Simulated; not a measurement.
# Timings for CH8B2SSi: PBE, CCSD(T) and more

CH8B2SSi (SMILES CB([SiH3])BS) has 13 atoms, and is taken here as neutral and with spin multiplicity 1. A run at the CCSD(T)/def2-TZVPP level (289 basis functions) finished in 3.4 min, on 4 threads of an Arm Neoverse V1.

Neighbour distances include: B–S 1.78 Å, B–Si 2.03 Å, B–C 1.56 Å, B–B 1.65 Å. Single points, run with an electronic-structure code. Each one ran with 4 threads of an Arm Neoverse V1.

| Method | Basis | Energy (hartree) | Correlation energy (hartree) | HOMO–LUMO gap (eV) | Dipole (D) | Wall time | Notes |
| --- | --- | --- | --- | --- | --- | --- | --- |
| PBE-D4 | def2-TZVPP (289 functions) | −779.88481 | – | 3.45 | 1.47 | 3.3 s | also forces |
| r²SCAN-D4 | def2-TZVPP (289 functions) | −780.23593 | – | 3.95 | 1.48 | 6.5 s | also forces |
| B3LYP-D4 | def2-TZVPP (289 functions) | −780.42467 | – | 5.20 | 1.41 | 7.0 s | also forces |
| PBE0-D4 | def2-TZVPP (289 functions) | −779.97115 | – | 5.54 | – | 4.1 s |  |
| ωB97X-V | def2-TZVPP (289 functions) | −780.22283 | – | 10.00 | – | 11 s |  |
| B2PLYP | def2-TZVPP (289 functions) | −780.00179 | – | – | – | 7.5 s | 13 frozen orbitals |
| MP2 | def2-QZVPP (551 functions) | −779.16050 | −0.72629 | – | – | 31 s | 13 frozen orbitals |
| CCSD(T) | def2-TZVPP (289 functions) | −779.19467 | −0.78457 | – | – | 3.4 min | 13 frozen orbitals |

With matching settings and hardware, r²SCAN-D4/def2-TZVPP took about 2.0 times as long as PBE-D4/def2-TZVPP, and B3LYP-D4/def2-TZVPP about 2.1 times. No ratio to PBE-D4/def2-TZVPP is drawn for the other higher levels, since the runs differ in settings.

Neighbour distances at the start include: B–S 1.89 Å, B–Si 1.93 Å, B–C 1.56 Å, B–B 1.69 Å. Geometry optimisations, computed with an electronic-structure code.

| Method | Basis | Energy (hartree) | Dipole (D) | Wall time | Hardware | Notes |
| --- | --- | --- | --- | --- | --- | --- |
| PBE-D4 | def2-SVP (118 functions) | −779.54480 | 1.69 | 29 s | 4 threads, Arm Neoverse V1 |  |
| r²SCAN | 6-31G (69 functions) | −780.06453 | 1.99 | 2.6 min | 1 thread, Arm Neoverse V2 |  |
| B3LYP-D4 | STO-3G (41 functions) | −771.49321 | 1.27 | 69 s | 1 thread, Arm Neoverse V2 | no search from other starts |

No ratio to PBE-D4/def2-SVP is drawn for r²SCAN/6-31G or B3LYP-D4/STO-3G, since the runs differ in hardware and settings.

The CCSD(T)/def2-TZVPP run was launched with `dft run in.yaml --threads 4 --pin off --events-out ev --progress --plain --max-ram 10444MiB`.

Each time is the wall time of a single run on a shared host, where other jobs can slow it. The times of the program are those of a development build of December 2026. Unless noted, its times include a search for a lower state from other starts. Results belong to these settings; their convergence is not shown here.
